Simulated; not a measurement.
# The cost of calculations on Mg3Rh

The system is a crystal of composition Mg3Rh. A run at the r²SCAN level (4 atoms, 12×12×12 k mesh) took 67 s, on 1 thread of an Intel Xeon 6975P-C (Granite Rapids). Every run below took under five minutes.

Cell: 4 atoms, space group Pm-3m, edges of 4.140, 4.140 and 4.142 Å, angles of 90°, 17.75 Å³ per atom. Single points with forces, stress, bands on a path, DOS, Bader charges, populations and fields on a grid, computed with an electronic-structure code. Settings: a 12×12×12 k mesh; no spin polarisation. Each one ran with 1 thread of an Intel Xeon 6975P-C (Granite Rapids).

| Method | Basis | Gap (eV) | Pressure (GPa) | Wall time |
| --- | --- | --- | --- | --- |
| LDA | PAW, 420 eV | none | −5.0 | 49 s |
| PBE | PAW, 420 eV | none | 0.0 | 48 s |
| r²SCAN | PAW, 500 eV | none | −1.6 | 67 s |

No ratio to PBE is drawn for r²SCAN, since the runs differ in settings.

The r²SCAN run was launched with `dft run input.yaml --threads 1 --pin off --max-ram 2560MiB --backend cpu --events-out ev --progress --plain --runs-dir out`.

Times are wall-clock times, each measured once on a shared host, where other jobs can slow it. The program was a development build of December 2026, and later builds may differ in speed. Results belong to these settings; their convergence is not shown here.
